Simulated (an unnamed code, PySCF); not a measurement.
# C6H8Cl: results and run times by method

C6H8Cl (SMILES C[C+]1C=C(Cl)CC1) has 15 atoms, and is taken here with a charge of +1 and with spin multiplicity 1. A run at the CCSD(T)/def2-SVP level (142 basis functions) needed 26 s in the unnamed code, on 4 threads of an Arm Neoverse V1.

Neighbour distances: C–Cl 1.68 Å, C–C 1.40 to 1.54 Å, C–H 1.09 to 1.11 Å. Single points, run with the unnamed code. Hardware for each run: 4 threads of an Arm Neoverse V1.
- MP2 (def2-TZVPP, 340 functions; 11 frozen orbitals): 9.6 s; energy −692.34707 hartree, correlation energy −1.13996 hartree
- CCSD(T) (def2-SVP, 142 functions; 11 frozen orbitals): 26 s; energy −691.81836 hartree, correlation energy −1.02595 hartree

No cost ratio is given, since the runs differ in settings.

Another geometry was used too. Neighbour distances: C–Cl 1.66 Å, C–C 1.38 to 1.53 Å, C–H 1.08 to 1.10 Å. TDDFT calculation with polarisability, computed with PySCF 2.14.0 (with in-house routines). Settings: def2-SVPD (211 functions); density fitting; PBE0 (6 singlets and 2 triplets). Result: lowest singlet excitation 4.41 eV, HOMO–LUMO gap 5.31 eV.

Another geometry was used too. Neighbour distances: C–Cl 1.66 Å, C–C 1.38 to 1.53 Å, C–H 1.08 to 1.09 Å. Single point, computed with the unnamed code. Settings: def2-SVP (142 functions); no search from other starts. r²SCAN-D4 took 2.1 s on 4 threads of an Arm Neoverse V1. Result: energy −692.89267 hartree.

The CCSD(T)/def2-SVP run was launched with `dft run input.yaml --threads 4 --pin off --max-ram 7830MiB --events-out events.jsonl --progress --plain --runs-dir runs`.

Each time is the wall time of a single run on a shared host, where other jobs can slow it. The unnamed code was a development build of December 2026, and later builds may differ in speed. Unless noted, its times include a search for a lower state from other starts. Results belong to these settings; their convergence is not shown here.
